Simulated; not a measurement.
# What PBE and PBE0 cost for C12H10ClI

C12H10ClI has 24 atoms, and is taken here with a charge of −1 and with spin multiplicity 2. A run at the PBE0-D4/def2-SVP level (262 basis functions) finished in 24 s, on 4 threads of an Arm Neoverse V2. Every run below took under five minutes.

Neighbour distances: I–Cl 2.81 Å, C–I 2.22 to 2.23 Å, C–C 1.39 to 1.40 Å, C–H 1.09 Å. Single points, run with an electronic-structure code. Settings: def2-SVP (262 functions); unrestricted; no search from other starts; core potential. Hardware for each run: 4 threads of an Arm Neoverse V2.
- PBE-D4 (started from an earlier run): 12 s; energy −1219.91315 hartree
- PBE0-D4: 24 s; energy −1220.01322 hartree

No ratio is drawn from the two times, since the runs differ in settings. The highest filled level lies above zero in at least one run, where the extra charge is then held only by the finite basis.

The starting geometry is the same as above. Geometry optimisation, run with an electronic-structure code. Settings: def2-SVP (262 functions); unrestricted; no search from other starts; core potential. r²SCAN-D4 took 4.2 min on 4 threads of an Arm Neoverse V2. Result: energy −1220.52756 hartree.

The PBE0-D4 run was launched with `dft run in.yaml --threads 4 --pin off --events-out ev --progress --plain --max-ram 6963MiB`.

Times are wall-clock times, each measured once on a shared host, where other jobs can slow it. The program was a development build of December 2026, and later builds may differ in speed. The results hold for the settings shown, and need not be converged.
